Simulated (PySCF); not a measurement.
# How long does B3LYP take for C8H7F3O?

C8H7F3O (SMILES FC(F)(F)COc1ccccc1) has 19 atoms, and is taken here as neutral and with spin multiplicity 1. An NMR calculation at the B3LYP/pcSseg-1 level (239 basis functions) needed 38 s in PySCF, on 1 thread of an Arm Neoverse V2. Every run below took under a minute.

Neighbour distances: C–F 1.33 to 1.34 Å, C–O 1.38 to 1.40 Å, C–C 1.38 to 1.53 Å, C–H 1.08 to 1.10 Å. NMR calculations, computed with PySCF 2.14.0 (with in-house routines). Settings: pcSseg-1 (239 functions); density fitting. Each run used 1 thread of an Arm Neoverse V2.
- KT2 (continuum solvent, methanol): 29 s; mean C shielding 67.8 ppm, mean H shielding 25.09 ppm, HOMO–LUMO gap 4.54 eV
- B3LYP: 38 s; mean C shielding 55.8 ppm, mean H shielding 25.45 ppm, HOMO–LUMO gap 6.02 eV

No cost ratio is given, since the runs differ in settings.

Times are wall-clock times, each measured once on a host shared with other jobs, which makes it rough. The results hold for the settings shown, and need not be converged.
